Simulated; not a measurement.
# Timings for PdAu2: PBE, CCSD(T) and more

PdAu2 has 3 atoms, and is taken here as neutral and with spin multiplicity 5, which need not be its ground state. A run at the CCSD(T)/def2-TZVP level (120 basis functions) finished in 70 s, on 4 threads of an Arm Neoverse N1, building on an earlier run. Every run below took under five minutes.

Neighbour distances: Au–Au 2.65 Å, Pd–Au 2.64 Å. Single points, run with an electronic-structure code. Settings: def2-TZVP (120 functions); unrestricted; no search from other starts; core potential; started from an earlier run. Each run used 4 threads of an Arm Neoverse N1.

| Method | Energy (hartree) | Correlation energy (hartree) | Wall time | Notes |
| --- | --- | --- | --- | --- |
| PBE-D4 | −399.42413 | – | 12 s |  |
| r²SCAN-D4 | −399.48013 | – | 23 s |  |
| BHLYP-D4 | −398.90995 | – | 19 s |  |
| HSE06-D4 | −399.28252 | – | 11 s |  |
| r²SCANh-D4 | −399.40601 | – | 26 s |  |
| B2PLYP | −398.75978 | – | 18 s | no frozen orbitals |
| RPA@PBE | −398.20487 | −1.74011 | 9.5 s | no frozen orbitals |
| CCSD(T) | −397.81820 | −1.24847 | 70 s | no frozen orbitals |

No ratio to PBE-D4 is drawn for the higher levels, because of different settings or a start from an earlier run.

The CCSD(T) run was launched with `dft run in.yaml --threads 4 --pin off --events-out ev --progress --plain --max-ram 3916MiB`.

Each time is the wall time of a single run on a host shared with other jobs, which makes it rough. The program was a development build of December 2026, and later builds may differ in speed. The results hold for the settings shown, and need not be converged.
